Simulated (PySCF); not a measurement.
What BP86 and M06-L cost for TbF2

TbF2 has 3 atoms, and is taken here with a charge of +1 and with spin multiplicity 1. A run at the M06-L level (61 basis functions) needed 1.7 s in PySCF, on 2 threads of an Arm Neoverse V2, building on an earlier run. Every run below took under ten seconds.

Neighbour distances: Tb–F 1.94 Å. Single points with forces, computed with PySCF 2.14.0. Settings: Tb lcecp-1-SVP with ECP54, F def2-SVP (61 functions); density fitting; 8 f electrons in the core, outside the multiplicity; started from an earlier run. Each one ran with 2 threads of an Arm Neoverse V2.

Method  Energy (hartree)  HOMO–LUMO gap (eV)  Wall time
BP86    −235.97736        5.71                1.4 s
M06-L   −235.90595        6.65                1.7 s

No ratio is drawn from the two times, because of a start from an earlier run.

The M06-L run was launched with:
    OMP_NUM_THREADS=2 python run.py

Times are wall-clock times, each measured once on a host shared with other jobs, which makes it rough. Results belong to these settings; their convergence is not shown here.
